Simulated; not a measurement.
How long does HSE06 take for Si47C48P?

The system is a supercell of composition Si47C48P. A run at the HSE06 level (96 atoms, 1×1×1 shifted k mesh) needed 57 s, on one NVIDIA H100 GPU and 4 threads of an AMD EPYC 7R13 (Zen 3), building on an earlier run. Every run below took under a minute.

Cell: 96 atoms, edges of 10.718, 10.718 and 10.129 Å, angles of 90°, 90° and 120°, 10.50 Å³ per atom. Single points with forces, run with an electronic-structure code. Settings: spin-polarised; total moment held. Each run used one NVIDIA H100 GPU and 4 threads of an AMD EPYC 7R13 (Zen 3).

Method  Basis        k mesh         Gap (eV)  Largest force (eV/Å)  Net moment (μB)  Wall time  Notes
PBE     PAW, 420 eV  2×2×2 shifted  none      0.198                 1.00             22 s       started from an earlier run; also populations, field gradients and analysis of states
r²SCAN  PAW, 500 eV  1×1×1 shifted  0.13      0.032                 1.00             4.2 s
HSE06   PAW, 420 eV  1×1×1 shifted  –         0.071                 –                57 s       started from an earlier run; also populations, field gradients and analysis of states

No ratio to PBE is drawn for r²SCAN or HSE06, since the runs differ in settings. At one k point in this cell, the results of HSE06 may be off.

Times are wall-clock times, each measured once on a host shared with other jobs, which makes it rough. Other jobs may have used the GPU too. The program was a development build of December 2026, and later builds may differ in speed. With spin, its times can include a search for a lower state. Gaps lie between the cell's highest filled and lowest empty level on the k mesh. The results hold for the settings shown, and need not be converged.
